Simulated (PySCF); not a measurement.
# The cost of calculations on C6H9FOSi

C6H9FOSi (SMILES CCO[SiH]1C=CC=C1F) has 18 atoms, and is taken here as neutral and with spin multiplicity 1. A TDDFT calculation at the B3LYP/def2-SVPD level (262 basis functions) took 70 s in PySCF, on 1 thread of an Arm Neoverse V2. Every run below took under five minutes.

Neighbour distances include: Si–O 1.61 Å, Si–C 1.88 to 1.91 Å, C–F 1.35 Å, C–O 1.41 Å. NMR calculation with field gradients and a triplet excitation, run with PySCF 2.14.0 (with in-house routines). Settings: pcSseg-1 (205 functions); density fitting. PBE0 took 2.2 min on 1 thread of an Intel Xeon at 2.5 GHz. Result: mean C shielding 73.9 ppm, mean H shielding 27.70 ppm, HOMO–LUMO gap 4.88 eV.

Another geometry was used too. Neighbour distances include: Si–O 1.66 Å, Si–C 1.86 to 1.90 Å, C–F 1.33 Å, C–O 1.41 Å. TDDFT calculation with polarisability, computed with PySCF 2.14.0 (with in-house routines). Settings: def2-SVPD (262 functions); density fitting; continuum solvent, acetone. B3LYP (6 singlets) took 70 s on 1 thread of an Arm Neoverse V2. Result: lowest singlet excitation 3.92 eV, HOMO–LUMO gap 4.56 eV.

Each time is the wall time of a single run on a shared host, where other jobs can slow it. The results hold for the settings shown, and need not be converged.
